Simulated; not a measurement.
# Timings for C3H9BO2Si: HF and r²SCAN

C3H9BO2Si (SMILES [SiH3]B1OCCCO1) has 16 atoms, and is taken here as neutral and with spin multiplicity 1. A run at the r²SCAN-D4/def2-SVP level (147 basis functions) finished in 2.0 s, on 4 threads of an Arm Neoverse V1.

Neighbour distances include: B–Si 1.96 Å, C–O 1.41 Å, B–O 1.36 Å, C–C 1.53 Å. Single points, computed with an electronic-structure code. Hardware for each run: 4 threads of an Arm Neoverse V1.
- r²SCAN-D4 (def2-SVP, 147 functions; no search from other starts): 2.0 s; energy −584.09899 hartree
- HF (STO-3G, 48 functions): 0.20 s; energy −575.26309 hartree

No cost ratio is given, since the runs differ in settings.

The r²SCAN-D4/def2-SVP run was launched with `dft run input.yaml --threads 4 --pin off --max-ram 7830MiB --events-out events.jsonl --progress --plain --runs-dir runs`.

Times are wall-clock times, each measured once on a host shared with other jobs, which makes it rough. The times of the program are those of a development build of December 2026. Unless noted, its times include a search for a lower state from other starts. Results belong to these settings; their convergence is not shown here.
